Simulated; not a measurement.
# What PBE and PBE0 cost for Zn2H6O3

Zn2H6O3 has 11 atoms, and is taken here with a charge of +1 and with spin multiplicity 2. A geometry optimisation at the PBE0-D4/def2-TZVP level (225 basis functions) took 1.7 min, on 4 threads of an Arm Neoverse V2. Every run below took under five minutes.

Neighbour distances at the start: Zn–Zn 2.52 Å, Zn–O 2.19 to 2.20 Å, O–H 0.98 Å. Geometry optimisations, run with an electronic-structure code. Settings: unrestricted.
- PBE-D4 (def2-SVP, 134 functions): 22 s on 4 threads of an Intel Xeon Platinum 8175M (Skylake); energy −3786.39873 hartree
- HF (def2-SVP, 134 functions): 30 s on 4 threads of an Intel Xeon Platinum 8175M (Skylake); energy −3782.87236 hartree
- PBE0-D4 (def2-TZVP, 225 functions): 1.7 min on 4 threads of an Arm Neoverse V2; energy −3787.25082 hartree

No ratio to PBE-D4/def2-SVP is drawn for PBE0-D4/def2-TZVP, since the runs differ in hardware and settings.

The PBE0-D4/def2-TZVP run was launched with `dft run input.yaml --threads 4 --pin off --max-ram 10240MiB --backend cpu --events-out ev --progress --plain --runs-dir out`.

Each time is the wall time of a single run on a shared host, where other jobs can slow it. The program was a development build of December 2026, and later builds may differ in speed. Unless noted, its times include a search for a lower state from other starts. The results hold for the settings shown, and need not be converged.
